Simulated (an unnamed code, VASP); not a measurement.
# What r²SCAN cost for Cs3TlBr6

The system is a crystal of composition Cs3TlBr6. A relaxation of cell and atoms at the r²SCAN+rVV10 level (10 atoms, 4×4×4 k mesh) finished in 1.9 min in the unnamed code, on 4 threads of an Arm Neoverse V1.

Starting cell: 10 atoms, space group R-3, edges of 8.197 Å, angles of 64.6°, 42.84 Å³ per atom. Relaxation of cell and atoms, computed with the unnamed code. Settings: plane waves to 500 eV with PAW; a 4×4×4 k mesh; no spin polarisation. r²SCAN+rVV10 took 1.9 min on 4 threads of an Arm Neoverse V1. Result: relaxed volume 41.94 Å³/atom, gap 2.23 eV.

The cell is the same as at the start above. Single point with forces and stress, computed with VASP 6.6.1. Settings: plane waves to 500 eV with PAW (Br, Cs_sv, Tl_d); a 4×4×4 k mesh; no spin polarisation; PBEsol. Result: gap 1.83 eV, pressure 0.0 GPa, largest force 0.006 eV/Å.

The r²SCAN+rVV10 run was launched with `dft run input.yaml --threads 4 --pin off --max-ram 4608MiB --backend cpu --events-out ev --progress --plain --runs-dir out`.

Each time is the wall time of a single run on a host shared with other jobs, which makes it rough. The unnamed code was a development build of December 2026, and later builds may differ in speed. Gaps are read on the k mesh, which can miss the band edges. Results belong to these settings; their convergence is not shown here.
